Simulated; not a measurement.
# What PBE and CCSD(T) cost for P9

P9 has 9 atoms, and is taken here with a charge of +1 and with spin multiplicity 1. A run at the CCSD(T)/def2-SVP level (162 basis functions) took 11 s, on 4 threads of an Intel Xeon 6975P-C (Granite Rapids), building on an earlier run. Every run below took under a minute.

Neighbour distances: P–P 2.20 to 2.50 Å. Single points, computed with an electronic-structure code. Settings: no search from other starts; started from an earlier run. Each run used 4 threads of an Intel Xeon 6975P-C (Granite Rapids).

| Method | Basis | Energy (hartree) | Correlation energy (hartree) | HOMO–LUMO gap (eV) | Wall time | Notes |
| --- | --- | --- | --- | --- | --- | --- |
| PBE-D4 | def2-TZVP (333 functions) | −3070.78585 | – | 1.55 | 4.7 s | also forces |
| r²SCAN-D4 | def2-TZVP (333 functions) | −3071.89654 | – | 1.71 | 8.5 s |  |
| PBE0-D4 | def2-TZVP (333 functions) | −3070.99613 | – | 3.01 | 14 s |  |
| r²SCAN0-D4 | def2-TZVP (333 functions) | −3071.83445 | – | 3.10 | 14 s |  |
| ωB97X-V | def2-TZVP (333 functions) | −3071.57442 | – | 6.68 | 21 s |  |
| B2PLYP | def2-TZVP (333 functions) | −3070.99346 | – | – | 15 s | 45 frozen orbitals |
| MP2 | def2-TZVP (333 functions) | −3067.81820 | −1.32996 | – | 11 s | 45 frozen orbitals |
| CCSD(T) | def2-SVP (162 functions) | −3066.56702 | −1.16899 | – | 11 s | 45 frozen orbitals |

No ratio to PBE-D4/def2-TZVP is drawn for the higher levels, since the runs differ in settings.

The CCSD(T)/def2-SVP run was launched with `dft run in.yaml --threads 4 --pin off --events-out ev --progress --plain --max-ram 4787MiB`.

Each time is the wall time of a single run on a shared host, where other jobs can slow it. The times of the program are those of a development build of December 2026. Results belong to these settings; their convergence is not shown here.
